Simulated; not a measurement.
# Timings for CuGeSiH3: HF and r²SCAN

CuGeSiH3 (SMILES [CuH-][Si+]=[GeH2]) has 6 atoms, and is taken here as neutral and with spin multiplicity 1. A run at the r²SCAN-D4/def2-SVP level (96 basis functions) finished in 2.1 s, on 2 threads of an Intel Xeon Platinum 8488C (Sapphire Rapids). Every run below took under ten seconds.

Neighbour distances: Ge–Si 2.37 Å, Cu–Si 2.26 Å, Ge–H 1.60 Å, Cu–H 1.55 Å. Single points, run with an electronic-structure code. Each one ran with 2 threads of an Intel Xeon Platinum 8488C (Sapphire Rapids).

| Method | Basis | Energy (hartree) | HOMO–LUMO gap (eV) | Wall time | Notes |
| --- | --- | --- | --- | --- | --- |
| r²SCAN-D4 | def2-SVP (96 functions) | −4008.07670 | 1.15 | 2.1 s | no search from other starts |
| HF | STO-3G (48 functions) | −3959.27131 | – | 5.1 s |  |

No ratio is drawn from the two times, since the runs differ in settings.

The r²SCAN-D4/def2-SVP run was launched with `dft run input.yaml --threads 2 --pin off --max-ram 4350MiB --events-out events.jsonl --progress --plain --runs-dir runs`.

Each time is the wall time of a single run on a shared host, where other jobs can slow it. The program was a development build of December 2026, and later builds may differ in speed. Unless noted, its times include a search for a lower state from other starts. Results belong to these settings; their convergence is not shown here.
